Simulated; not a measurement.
# C12H18 at 7 levels of theory: results, times and hardware

C12H18 (SMILES C=CC12CC3CC(CC(C3)C1)C2) has 30 atoms, and is taken here as neutral and with spin multiplicity 1. A run at the RPA@PBE/def2-SVP level (258 basis functions) finished in 19 s, on 4 threads of an Arm Neoverse V1, building on an earlier run. Every run below took under a minute.

Neighbour distances: C–C 1.34 to 1.55 Å, C–H 1.09 to 1.11 Å. Single points, run with an electronic-structure code. Settings: no search from other starts. Each run used 4 threads of an Arm Neoverse V1.

| Method | Basis | Energy (hartree) | Correlation energy (hartree) | HOMO–LUMO gap (eV) | Wall time | Notes |
| --- | --- | --- | --- | --- | --- | --- |
| PBE-D4 | def2-SVP (258 functions) | −467.18225 | – | 5.57 | 7.0 s | started from an earlier run |
| r²SCAN-D4 | def2-TZVP (480 functions) | −468.00692 | – | 5.89 | 28 s | started from an earlier run |
| HF | STO-3G (78 functions) | −459.44089 | – | 16.85 | 0.80 s |  |
| PBE0-D4 | def2-SVP (258 functions) | −467.26899 | – | 7.79 | 11 s | started from an earlier run |
| B2PLYP | def2-SVP (258 functions) | −467.23890 | – | – | 55 s | 12 frozen orbitals; also forces |
| MP2 | def2-SVP (258 functions) | −466.23881 | −1.67176 | – | 12 s | 12 frozen orbitals; started from an earlier run |
| RPA@PBE | def2-SVP (258 functions) | −467.19264 | −2.71081 | – | 19 s | 12 frozen orbitals; started from an earlier run |

No ratio to PBE-D4/def2-SVP is drawn for the higher levels, because of different settings or a start from an earlier run.

The RPA@PBE/def2-SVP run was launched with `dft run in.yaml --threads 4 --pin off --events-out ev --progress --plain --max-ram 6963MiB`.

Each time is the wall time of a single run on a host shared with other jobs, which makes it rough. The program was a development build of December 2026, and later builds may differ in speed. Results belong to these settings; their convergence is not shown here.
